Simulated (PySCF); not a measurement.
# Timings for C4H8OSi2: PBE and PBE0

C4H8OSi2 (SMILES [SiH3][SiH2]c1ccco1) has 15 atoms, and is taken here as neutral and with spin multiplicity 1. An NMR calculation at the PBE0/pcSseg-1 level (173 basis functions) finished in 19 s in PySCF, on 1 thread of an Arm Neoverse V2.

Neighbour distances include: Si–Si 2.35 Å, Si–C 1.87 Å, C–O 1.34 to 1.36 Å, C–C 1.36 to 1.43 Å. NMR calculations, computed with PySCF 2.14.0 (with in-house routines). Settings: pcSseg-1 (173 functions); density fitting. Each one ran with 1 thread of an Arm Neoverse V2.
- PBE: 25 s; mean C shielding 45.1 ppm, mean H shielding 26.06 ppm, HOMO–LUMO gap 4.48 eV
- PBE0 (continuum solvent, water): 19 s; mean C shielding 45.9 ppm, mean H shielding 26.02 ppm, HOMO–LUMO gap 6.35 eV

No ratio is drawn from the two times, since the runs differ in settings.

Each time is the wall time of a single run on a host shared with other jobs, which makes it rough. The results hold for the settings shown, and need not be converged.
